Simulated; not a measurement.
# What PBE and r²SCAN cost for ZrIrAs

The system is a crystal of composition ZrIrAs. A relaxation of cell and atoms at the r²SCAN level (3 atoms, 10×10×10 k mesh) needed 70 s, on 1 thread of an Arm Neoverse V1. Every run below took under five minutes.

Starting cell: 3 atoms, space group F-43m, edges of 4.332 Å, angles of 60°, 19.16 Å³ per atom. Relaxations of cell and atoms, computed with an electronic-structure code. Settings: a 10×10×10 k mesh; no spin polarisation. Hardware for each run: 1 thread of an Arm Neoverse V1.
- PBE (plane waves to 420 eV with PAW): 32 s; relaxed volume 19.45 Å³/atom, gap 0.25 eV
- r²SCAN (plane waves to 500 eV with PAW): 70 s; relaxed volume 19.14 Å³/atom, gap 0.66 eV

No ratio is drawn from the two times, since the runs differ in settings.

The r²SCAN run was launched with `dft run input.yaml --threads 1 --pin off --max-ram 2560MiB --backend cpu --events-out ev --progress --plain --runs-dir out`.

Each time is the wall time of a single run on a shared host, where other jobs can slow it. The program was a development build of December 2026, and later builds may differ in speed. Gaps are read on the k mesh, which can miss the band edges. Results belong to these settings; their convergence is not shown here.
